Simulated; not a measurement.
# How long does CCSD(T) take for C3H4O3Zn?

C3H4O3Zn (SMILES [OH][Zn-]1[O]C=CC=[O+]1) has 11 atoms, and is taken here as neutral and with spin multiplicity 3, which need not be its ground state. A run at the CCSD(T)/def2-SVP level (135 basis functions) finished in 7.5 min, on 2 threads of an Arm Neoverse V2. Every run below took under ten minutes.

Neighbour distances include: Zn–O 2.05 to 2.11 Å, C–O 1.25 to 1.27 Å, C–C 1.39 to 1.42 Å, O–H 0.97 Å. Single points, computed with an electronic-structure code. Settings: unrestricted. Hardware for each run: 2 threads of an Arm Neoverse V2.

| Method | Basis | Energy (hartree) | Correlation energy (hartree) | Wall time | Notes |
| --- | --- | --- | --- | --- | --- |
| MP2 | def2-TZVPP (306 functions) | −2120.35518 | −1.94286 | 2.0 min | 11 frozen orbitals |
| CCSD(T) | def2-SVP (135 functions) | −2119.07636 | −1.31199 | 7.5 min | 11 frozen orbitals |

No ratio is drawn from the two times, since the runs differ in settings.

Another geometry was used too. Neighbour distances include: Zn–O 1.79 to 1.96 Å, C–O 1.26 Å, C–C 1.40 Å, O–H 0.96 Å. Single point, run with an electronic-structure code. Settings: def2-SVPD (195 functions); unrestricted. PBE0 took 22 s on 2 threads of an Arm Neoverse V2. Result: energy −2120.63518 hartree.

Another geometry was used too. Neighbour distances include: Zn–O 1.73 to 1.91 Å, C–O 1.29 Å, C–C 1.40 Å, O–H 0.96 Å. Single point, computed with an electronic-structure code. Settings: def2-SVP (135 functions); unrestricted; no search from other starts. r²SCAN-D4 took 7.5 s on 2 threads of an Arm Neoverse V2. Result: energy −2121.02529 hartree.

The CCSD(T)/def2-SVP run was launched with `dft run input.yaml --threads 2 --pin off --max-ram 6090MiB --events-out events.jsonl --progress --plain --runs-dir runs`.

Each time is the wall time of a single run on a host shared with other jobs, which makes it rough. The times of the program are those of a development build of December 2026. Unless noted, its times include a search for a lower state from other starts. The results hold for the settings shown, and need not be converged.
